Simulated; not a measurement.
# SnN3H4 at 2 levels of theory: results, times and hardware

SnN3H4 has 8 atoms, and is taken here as neutral and with spin multiplicity 2. A run at the r²SCAN-D4/def2-SVP level (88 basis functions) finished in 7.8 s, on 2 threads of an Intel Xeon at 2.5 GHz (Skylake/Cascade Lake). Every run below took under ten seconds.

Neighbour distances: Sn–N 2.07 to 2.60 Å, N–N 1.36 Å, N–H 1.01 Å. Single points, run with an electronic-structure code. Settings: unrestricted. Each one ran with 2 threads of an Intel Xeon at 2.5 GHz (Skylake/Cascade Lake).

| Method | Basis | Energy (hartree) | Wall time | Notes |
| --- | --- | --- | --- | --- |
| r²SCAN-D4 | def2-SVP (88 functions) | −380.74351 | 7.8 s | no search from other starts; core potential |
| HF | STO-3G (46 functions) | −6126.75588 | 6.3 s |  |

No cost ratio is given, since the runs differ in settings. ⟨S²⟩ of the unrestricted determinant reaches 1.05, against 0.75 for a pure spin state.

The r²SCAN-D4/def2-SVP run was launched with `dft run input.yaml --threads 2 --pin off --max-ram 4350MiB --events-out events.jsonl --progress --plain --runs-dir runs`.

Each time is the wall time of a single run on a shared host, where other jobs can slow it. The program was a development build of December 2026, and later builds may differ in speed. Unless noted, its times include a search for a lower state from other starts. Results belong to these settings; their convergence is not shown here.
